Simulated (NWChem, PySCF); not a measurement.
# The cost of calculations on ZnAlH3O

ZnAlH3O (SMILES [OH][AlH][ZnH]) has 6 atoms, and is taken here as neutral and with spin multiplicity 1. A run at the B3LYP/6-31G* level (79 basis functions) needed 24 s in NWChem, on 1 thread of an AMD EPYC 9R45 (Zen 5).

Neighbour distances include: Zn–Al 2.46 Å, Al–O 1.65 Å, Zn–H 1.60 Å, Al–H 1.57 Å. Single points with forces, computed with NWChem 7.3.0. Hardware for each run: 1 thread of an AMD EPYC 9R45 (Zen 5).
- HF (def2-SVP, 78 functions): 12 s; energy −2095.97048 hartree, HOMO–LUMO gap 10.04 eV, dipole 1.08 D
- B3LYP (6-31G*, 79 functions; Cartesian functions): 24 s; energy −2098.58129 hartree, HOMO–LUMO gap 4.22 eV, dipole 1.47 D
- PBE0 (6-31G*, 72 functions): 24 s; energy −2098.05289 hartree, HOMO–LUMO gap 4.61 eV, dipole 1.38 D

No ratio to HF/def2-SVP is drawn for B3LYP/6-31G* or PBE0/6-31G*, since the runs differ in settings.

The geometry is the same as above. Single point, run with PySCF 2.14.0. Settings: x2c-TZVPPall (179 functions); sfX2C; BLYP. Result: energy −2116.03998 hartree, HOMO–LUMO gap 3.01 eV, dipole 1.32 D.

The B3LYP/6-31G* run was launched with `python run.py`.

Times are wall-clock times, each measured once on a shared host, where other jobs can slow it. Results belong to these settings; their convergence is not shown here.
